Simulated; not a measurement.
# The cost of calculations on CH3Al2Si

CH3Al2Si (SMILES [AlH2][Si]1=[CH][Al]1) has 7 atoms, and is taken here as neutral and with spin multiplicity 2. A run at the r²SCAN-D4/def2-SVP level (83 basis functions) needed 3.3 s, on 1 thread of an Intel Xeon 6975P-C (Granite Rapids). Every run below took under ten seconds.

Neighbour distances include: Al–Si 2.42 to 2.62 Å, Si–C 1.82 Å, Al–C 1.95 Å, Al–H 1.58 to 1.59 Å. Single points, run with an electronic-structure code. Settings: unrestricted. Each run used 1 thread of an Intel Xeon 6975P-C (Granite Rapids).

| Method | Basis | Energy (hartree) | Wall time | Notes |
| --- | --- | --- | --- | --- |
| r²SCAN-D4 | def2-SVP (83 functions) | −813.75311 | 3.3 s | no search from other starts |
| HF | STO-3G (35 functions) | −802.58033 | 0.74 s |  |

No ratio is drawn from the two times, since the runs differ in settings. ⟨S²⟩ of the unrestricted determinant reaches 1.49, against 0.75 for a pure spin state.

The r²SCAN-D4/def2-SVP run was launched with `dft run input.yaml --threads 1 --pin off --max-ram 2610MiB --events-out events.jsonl --progress --plain --runs-dir runs`.

Each time is the wall time of a single run on a shared host, where other jobs can slow it. The times of the program are those of a development build of December 2026. Unless noted, its times include a search for a lower state from other starts. The results hold for the settings shown, and need not be converged.
